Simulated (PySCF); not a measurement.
# The cost of calculations on C2H6N2Si2

C2H6N2Si2 (SMILES N#CC=N[SiH2][SiH3]) has 12 atoms, and is taken here as neutral and with spin multiplicity 1. An NMR calculation at the B3LYP/pcSseg-1 level (146 basis functions) needed 18 s in PySCF, on 1 thread of an Arm Neoverse N1. Every run below took under a minute.

Neighbour distances include: Si–Si 2.35 Å, Si–N 1.77 Å, C–N 1.16 to 1.26 Å, C–C 1.45 Å. NMR calculations, computed with PySCF 2.14.0 (with in-house routines). Settings: pcSseg-1 (146 functions); density fitting. Hardware for each run: 1 thread of an Arm Neoverse N1.
- KT3: 26 s; mean C shielding 62.2 ppm, mean H shielding 26.50 ppm, HOMO–LUMO gap 3.36 eV
- PBE: 26 s; mean C shielding 50.2 ppm, mean H shielding 26.15 ppm, HOMO–LUMO gap 3.12 eV
- B3LYP: 18 s; mean C shielding 48.3 ppm, mean H shielding 26.52 ppm, HOMO–LUMO gap 5.11 eV
- LC-ωPBE: 32 s; mean C shielding 51.0 ppm, mean H shielding 26.51 ppm, HOMO–LUMO gap 10.61 eV
- PBE0: 18 s; mean C shielding 52.1 ppm, mean H shielding 26.32 ppm, HOMO–LUMO gap 5.55 eV

With matching settings and hardware, PBE0 took about 0.69 times as long as PBE. A ratio under one can come from fewer iterations or a quieter host.

Times are wall-clock times, each measured once on a host shared with other jobs, which makes it rough. The results hold for the settings shown, and need not be converged.
